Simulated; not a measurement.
# What PBE and r²SCAN cost for MgMo2Co2O8

The system is a periodic cell of composition MgMo2Co2O8. A run at the r²SCAN level (13 atoms, 7×6×6 k mesh) finished in 26 min, on 1 thread of an AMD EPYC 9R45 (Zen 5).

Cell: 13 atoms, space group P1, edges of 5.257, 5.643 and 5.801 Å, angles of 86.5°, 72.4° and 86.2°, 12.58 Å³ per atom. Single points with forces, stress, populations and field gradients, computed with an electronic-structure code. Settings: a 7×6×6 k mesh; spin-polarised. Hardware for each run: 1 thread of an AMD EPYC 9R45 (Zen 5).

| Method | Basis | Gap (eV) | Pressure (GPa) | Largest force (eV/Å) | Net moment (μB) | Wall time |
| --- | --- | --- | --- | --- | --- | --- |
| PBE | PAW, 420 eV | none | −6.1 | 0.984 | 4.00 | 8.6 min |
| r²SCAN | PAW, 500 eV | 0.63 | −9.2 | – | 4.00 | 26 min |

No ratio is drawn from the two times, since the runs differ in settings. The forces show that the atoms are well away from equilibrium.

The r²SCAN run was launched with `dft run input.yaml --threads 1 --pin off --max-ram 3072MiB --backend cpu --events-out ev --progress --plain --runs-dir out`.

Times are wall-clock times, each measured once on a shared host, where other jobs can slow it. The program was a development build of December 2026, and later builds may differ in speed. With spin, its times can include a search for a lower state. Gaps are read on the k mesh, which can miss the band edges. Some runs may not have reached the lowest state. The results hold for the settings shown, and need not be converged.
